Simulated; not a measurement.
# Timings for TiHOBr3: RPBE and PBE0

TiHOBr3 has 6 atoms, and is taken here with a charge of +1 and with spin multiplicity 2. A run at the PBE0/def2-SVPD level (188 basis functions) needed 46 s, on 2 threads of an Intel Xeon Platinum 8488C (Sapphire Rapids). Every run below took under five minutes.

Neighbour distances: Ti–Br 2.33 Å, Ti–O 1.72 Å, O–H 0.96 Å. Single point, run with an electronic-structure code. Settings: def2-SVPD (188 functions); unrestricted. PBE0 took 46 s on 2 threads of an Intel Xeon Platinum 8488C (Sapphire Rapids). Result: energy −8645.38032 hartree.

Another geometry was used too. Neighbour distances: Ti–Br 2.33 Å, Ti–O 1.74 Å, O–H 0.96 Å. Single point with forces, computed with an electronic-structure code. Settings: aug-cc-pVTZ (339 functions); restricted open-shell; scalar-relativistic. RPBE-D4 took 2.8 min on 4 threads of an Arm Neoverse V2. Result: energy −8725.21437 hartree.

The PBE0/def2-SVPD run was launched with `dft run input.yaml --threads 2 --pin off --max-ram 6090MiB --events-out events.jsonl --progress --plain --runs-dir runs`.

Each time is the wall time of a single run on a host shared with other jobs, which makes it rough. The program was a development build of December 2026, and later builds may differ in speed. Unless noted, its times include a search for a lower state from other starts. Results belong to these settings; their convergence is not shown here.
